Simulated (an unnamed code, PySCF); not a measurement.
How long does CCSD(T) take for CH9BN2Si?

CH9BN2Si (SMILES NB(N)C[SiH3]) has 14 atoms, and is taken here as neutral and with spin multiplicity 1. A run at the CCSD(T)/def2-SVP level (119 basis functions) finished in 21 s in the unnamed code, on 2 threads of an Intel Xeon at 2.7 GHz.

Neighbour distances include: Si–C 1.88 Å, B–N 1.42 Å, B–C 1.59 Å, Si–H 1.49 to 1.50 Å. Single points, computed with the unnamed code. Hardware for each run: 2 threads of an Intel Xeon at 2.7 GHz.

Method   Basis                       Energy (hartree)  Correlation energy (hartree)  Wall time  Notes
MP2      def2-TZVPP (292 functions)  −466.64554        −0.83471                      15 s       9 frozen orbitals
CCSD(T)  def2-SVP (119 functions)    −466.26177        −0.75532                      21 s       9 frozen orbitals

No ratio is drawn from the two times, since the runs differ in settings.

Another geometry was used too. Neighbour distances include: Si–C 1.90 Å, B–N 1.41 Å, B–C 1.59 Å, Si–H 1.47 Å. NMR calculation with field gradients, computed with PySCF 2.14.0 (with in-house routines). Settings: pcSseg-1 (137 functions); density fitting; PBE0. Result: mean C shielding 190.5 ppm, mean H shielding 29.51 ppm, HOMO–LUMO gap 7.75 eV.

Another geometry was used too. Neighbour distances include: Si–C 1.90 Å, B–N 1.40 to 1.41 Å, B–C 1.59 Å, Si–H 1.47 Å. Single point, computed with the unnamed code. Settings: def2-SVP (119 functions); no search from other starts. r²SCAN-D4 took 2.2 s on 2 threads of an Intel Xeon at 2.7 GHz. Result: energy −467.11048 hartree.

The CCSD(T)/def2-SVP run was launched with:
    dft run input.yaml --threads 2 --pin off --max-ram 4350MiB --events-out events.jsonl --progress --plain --runs-dir runs

Each time is the wall time of a single run on a host shared with other jobs, which makes it rough. The times of the unnamed code are those of a development build of December 2026. Unless noted, its times include a search for a lower state from other starts. The results hold for the settings shown, and need not be converged.
